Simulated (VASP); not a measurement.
# What LDA and r²SCAN cost for K3BeF5

The system is a periodic cell of composition K3BeF5. A run at the r²SCAN level (36 atoms, 3×3×2 k mesh) finished in 14 min in VASP, with 4 MPI ranks on an Intel Xeon Platinum 8488C (Sapphire Rapids).

Cell: 36 atoms, space group I4/mcm, edges of 7.178, 7.178 and 10.742 Å, angles of 90°, 15.38 Å³ per atom. Single points with forces, stress and field gradients, run with VASP 6.6.1. Settings: no spin polarisation.
- LDA (plane waves to 520 eV with PAW (Be, F, K_sv); 3×3×2 shifted mesh): 4.8 min with 1 MPI rank on an Intel Xeon 6975P-C (Granite Rapids); gap 6.49 eV, pressure −4.3 GPa, largest force 0.265 eV/Å
- r²SCAN (plane waves to 580 eV with PAW (Be, F, K_sv); 3×3×2 mesh): 14 min with 4 MPI ranks on an Intel Xeon Platinum 8488C (Sapphire Rapids); gap 7.17 eV, pressure −1.3 GPa, largest force 0.131 eV/Å

No ratio is drawn from the two times, since the runs differ in hardware and settings. The time of r²SCAN includes a first step with PBE, which took 4.8 min.

Each step of the r²SCAN run was launched with `mpirun -np 4 vasp_std > vasp.out`.

Each time is the wall time of a single run on a shared host, where other jobs can slow it. Gaps are read on the k mesh, which can miss the band edges. Results belong to these settings; their convergence is not shown here.
